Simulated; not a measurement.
# C8H5F: results and run times by method

C8H5F (SMILES C#CC1=CC=C(F)C1=C) has 14 atoms, and is taken here as neutral and with spin multiplicity 1. A run at the CCSD(T)/def2-SVP level (151 basis functions) took 52 s, on 4 threads of an Arm Neoverse V1. Every run below took under a minute.

Neighbour distances: C–F 1.33 Å, C–C 1.22 to 1.48 Å, C–H 1.07 to 1.09 Å. Single points, computed with an electronic-structure code. Each run used 4 threads of an Arm Neoverse V1.

| Method | Basis | Energy (hartree) | Correlation energy (hartree) | Wall time | Notes |
| --- | --- | --- | --- | --- | --- |
| MP2 | def2-TZVPP (349 functions) | −406.79795 | −1.47776 | 17 s | 9 frozen orbitals |
| CCSD(T) | def2-SVP (151 functions) | −406.16026 | −1.30090 | 52 s | 9 frozen orbitals |

No cost ratio is given, since the runs differ in settings.

Another geometry was used too. Neighbour distances: C–F 1.34 Å, C–C 1.20 to 1.48 Å, C–H 1.05 to 1.08 Å. Single point, computed with an electronic-structure code. Settings: def2-SVP (151 functions); no search from other starts. r²SCAN-D4 took 2.2 s on 4 threads of an Arm Neoverse V1. Result: energy −407.04827 hartree.

The CCSD(T)/def2-SVP run was launched with `dft run input.yaml --threads 4 --pin off --max-ram 7830MiB --events-out events.jsonl --progress --plain --runs-dir runs`.

Times are wall-clock times, each measured once on a shared host, where other jobs can slow it. The times of the program are those of a development build of December 2026. Unless noted, its times include a search for a lower state from other starts. The results hold for the settings shown, and need not be converged.
